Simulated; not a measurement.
The cost of calculations on CaO2

The system is a crystal of composition CaO2. A run at the r²SCAN level (3 atoms, 12×12×12 k mesh) took 13 s, on 1 thread of an Arm Neoverse V2.

Cell: 3 atoms, space group P-3m1, edges of 3.693, 3.693 and 3.552 Å, angles of 90°, 90° and 120°, 13.99 Å³ per atom. Single points with forces and stress, run with an electronic-structure code. Settings: a 12×12×12 k mesh; no spin polarisation. Each one ran with 1 thread of an Arm Neoverse V2.

Method  Basis        Gap (eV)  Pressure (GPa)  Largest force (eV/Å)  Wall time
PBE     PAW, 420 eV  none      −2.0            0.177                 5.1 s
r²SCAN  PAW, 500 eV  none      −4.5            0.241                 13 s

No cost ratio is given, since the runs differ in settings.

The r²SCAN run was launched with:
    dft run input.yaml --threads 1 --pin off --max-ram 2560MiB --backend cpu --events-out ev --progress --plain --runs-dir out

Times are wall-clock times, each measured once on a shared host, where other jobs can slow it. The program was a development build of December 2026, and later builds may differ in speed. Results belong to these settings; their convergence is not shown here.
